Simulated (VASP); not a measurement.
# AlBiP3 at 2 levels of theory: results, times and hardware

The system is a crystal of composition AlBiP3. A run at the HSE06 level (10 atoms, 2×2×2 k mesh) took 6.0 min in VASP, with 1 MPI rank on an AMD EPYC (Zen 5). Every run below took under ten minutes.

Cell: 10 atoms, space group R3c, edges of 6.129, 6.129 and 6.199 Å, angles of 119.6°, 119.6° and 60°, 16.56 Å³ per atom. Single points with forces and stress, computed with VASP 6.6.1. Settings: no spin polarisation.

| Method | Basis | k mesh | Gap (eV) | Pressure (GPa) | Largest force (eV/Å) | Wall time | Hardware | Notes |
| --- | --- | --- | --- | --- | --- | --- | --- | --- |
| PBE | PAW (Al, Bi_d, P), 520 eV | 7×7×7 | none | 36.3 | 2.991 | 4.8 min | 1 MPI rank, Intel Xeon Platinum 8375C (Ice Lake) |  |
| HSE06 | PAW (Al, Bi_d, P), 400 eV | 2×2×2 | none | 35.4 | 2.976 | 6.0 min | 1 MPI rank, AMD EPYC (Zen 5) | PRECFOCK = Fast |

No ratio is drawn from the two times, since the runs differ in hardware and settings. The forces show that the atoms are well away from equilibrium. The time of HSE06 includes a first step with PBE, which took 23 s.

Each step of the HSE06 run was launched with `mpirun -np 1 vasp_std > vasp.out`.

Each time is the wall time of a single run on a shared host, where other jobs can slow it. The 2×2×2 mesh is coarse, and a denser one would cost more. The results hold for the settings shown, and need not be converged.
